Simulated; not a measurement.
# MgZrN3 at 2 levels of theory: results, times and hardware

The system is a crystal of composition MgZrN3. A run at the r²SCAN level (10 atoms, 10×10×6 k mesh) took 77 s, on 1 thread of an Intel Xeon Platinum 8259CL (Cascade Lake).

Starting cell: 10 atoms, space group Cmcm, edges of 5.645, 5.645 and 6.936 Å, angles of 90°, 90° and 146.6°, 12.17 Å³ per atom. Relaxation of cell and atoms, computed with an electronic-structure code. Settings: plane waves to 420 eV with PAW; a 10×10×6 k mesh; no spin polarisation. PBE took 5.5 min on 1 thread of an Intel Xeon Platinum 8259CL (Cascade Lake). Result: relaxed volume 12.20 Å³/atom, no gap.

Another cell: 10 atoms, space group Cmcm, edges of 5.677, 5.677 and 6.934 Å, angles of 90°, 90° and 146.9°, 12.20 Å³ per atom. Single point with forces and stress, computed with an electronic-structure code. Settings: plane waves to 500 eV with PAW; a 10×10×6 k mesh; no spin polarisation. r²SCAN took 77 s on 1 thread of an Intel Xeon Platinum 8259CL (Cascade Lake). Result: no gap, pressure −2.4 GPa, largest force 0.021 eV/Å.

The r²SCAN run was launched with `dft run input.yaml --threads 1 --pin off --max-ram 2560MiB --backend cpu --events-out ev --progress --plain --runs-dir out`.

Each time is the wall time of a single run on a host shared with other jobs, which makes it rough. The times of the program are those of a development build of December 2026. Results belong to these settings; their convergence is not shown here.
